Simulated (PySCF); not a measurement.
# The cost of calculations on C5H7GeNO

C5H7GeNO (SMILES [GeH3][O]c1ccccn1) has 15 atoms, and is taken here as neutral and with spin multiplicity 1. An NMR calculation at the PBE0/pcSseg-1 level (195 basis functions) finished in 35 s in PySCF, on 1 thread of an Arm Neoverse V2. Every run below took under five minutes.

Neighbour distances include: Ge–O 1.82 Å, C–O 1.32 Å, C–N 1.33 Å, C–C 1.38 to 1.40 Å. NMR calculations with field gradients, run with PySCF 2.14.0 (with in-house routines). Settings: density fitting.

| Method | Basis | Mean C shielding (ppm) | Mean H shielding (ppm) | HOMO–LUMO gap (eV) | Wall time | Hardware | Notes |
| --- | --- | --- | --- | --- | --- | --- | --- |
| LDA | def2-SVPD (237 functions) | 58.7 | 24.58 | 4.04 | 60 s | 1 thread, Arm Neoverse V1 | also a triplet excitation and fields on a grid |
| PBE0 | pcSseg-1 (195 functions) | 46.1 | 25.23 | 6.06 | 35 s | 1 thread, Arm Neoverse V2 |  |

No cost ratio is given, since the runs differ in hardware and settings.

Each time is the wall time of a single run on a shared host, where other jobs can slow it. The results hold for the settings shown, and need not be converged.
